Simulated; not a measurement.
# LiIn31O48 at 2 levels of theory: results, times and hardware

The system is a supercell of composition LiIn31O48. A run at the r²SCAN level (80 atoms, 1×1×1 k mesh) took 3.8 s, on one NVIDIA H100 GPU and 4 threads of an AMD EPYC 7R13 (Zen 3). Every run below took under ten seconds.

Cell: 80 atoms, edges of 10.289 Å, angles of 90°, 13.61 Å³ per atom. Single points with forces, run with an electronic-structure code. Settings: a 1×1×1 k mesh; spin-polarised; total moment held. Hardware for each run: one NVIDIA H100 GPU and 4 threads of an AMD EPYC 7R13 (Zen 3).

| Method | Basis | Gap (eV) | Largest force (eV/Å) | Net moment (μB) | Wall time | Notes |
| --- | --- | --- | --- | --- | --- | --- |
| PBE | PAW (an earlier set), 420 eV | 0.07 | 0.012 | 2.00 | 2.7 s | started from an earlier run |
| r²SCAN | PAW (an earlier set), 500 eV | 0.16 | 0.404 | 2.00 | 3.8 s |  |

No cost ratio is given, since the runs differ in settings.

Times are wall-clock times, each measured once on a host shared with other jobs, which makes it rough. Other jobs may have used the GPU too. The program was a development build of December 2026, and later builds may differ in speed. With spin, its times can include a search for a lower state. Gaps lie between the cell's highest filled and lowest empty level on the k mesh. The results hold for the settings shown, and need not be converged.
